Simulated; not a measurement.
The cost of calculations on C4H8F2Se

C4H8F2Se (SMILES CCC(F)(F)C[SeH]) has 15 atoms, and is taken here as neutral and with spin multiplicity 3, which need not be its ground state. A run at the PBE0/def2-SVPD level (231 basis functions) finished in 11 s, on 4 threads of an Intel Xeon Platinum 8375C (Ice Lake). Every run below took under a minute.

Neighbour distances include: C–Se 1.96 Å, C–F 1.37 to 1.38 Å, C–C 1.51 to 1.52 Å, Se–H 1.47 Å. Single point, run with an electronic-structure code. Settings: def2-SVPD (231 functions); unrestricted. PBE0 took 11 s on 4 threads of an Intel Xeon Platinum 8375C (Ice Lake). Result: energy −2757.12889 hartree.

Another geometry was used too. Neighbour distances include: C–Se 1.96 Å, C–F 1.37 Å, C–C 1.52 Å, Se–H 1.44 Å. Single point, computed with an electronic-structure code. Settings: def2-SVP (156 functions); unrestricted; no search from other starts. r²SCAN-D4 took 2.7 s on 4 threads of an Intel Xeon Platinum 8375C (Ice Lake). Result: energy −2757.56943 hartree.

The PBE0/def2-SVPD run was launched with:
    dft run input.yaml --threads 4 --pin off --max-ram 7830MiB --events-out events.jsonl --progress --plain --runs-dir runs

Times are wall-clock times, each measured once on a shared host, where other jobs can slow it. The program was a development build of December 2026, and later builds may differ in speed. Unless noted, its times include a search for a lower state from other starts. The results hold for the settings shown, and need not be converged.
